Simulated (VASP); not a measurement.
# The cost of calculations on PmCuTe2

The system is a crystal of composition PmCuTe2. A run at the r²SCAN+U level (4 atoms, 5×5×5 k mesh) took 2.5 h in VASP, with 1 MPI rank on an Intel Xeon.

Cell: 4 atoms, space group R-3m, edges of 8.397 Å, angles of 30.4°, 33.67 Å³ per atom. Single points with forces, stress and populations, run with VASP 6.6.1. Settings: a 5×5×5 k mesh; spin-polarised. Each run used 1 MPI rank on an Intel Xeon.

| Method | Basis | Gap (eV) | Pressure (GPa) | Largest force (eV/Å) | Net moment (μB) | Wall time | Notes |
| --- | --- | --- | --- | --- | --- | --- | --- |
| PBE+U | PAW (Cu, Pm, Te), 600 eV | 0.33 | 2.0 | 2.056 | 4.00 | 38 min | U = 2 eV on Pm |
| r²SCAN+U | PAW (Cu, Pm, Te), 800 eV | 0.62 | 1.9 | 2.178 | 4.00 | 2.5 h | U = 2.5 eV on Pm |

No cost ratio is given, since the runs differ in settings. The forces show that the atoms are well away from equilibrium. The time of r²SCAN+U includes a first step with PBE, which took 49 min.

Each step of the r²SCAN+U run was launched with `mpirun -np 1 vasp_std > vasp.out`.

Times are wall-clock times, each measured once on a shared host, where other jobs can slow it. Gaps are read on the k mesh, which can miss the band edges. Some runs may not have reached the lowest state. The results hold for the settings shown, and need not be converged.
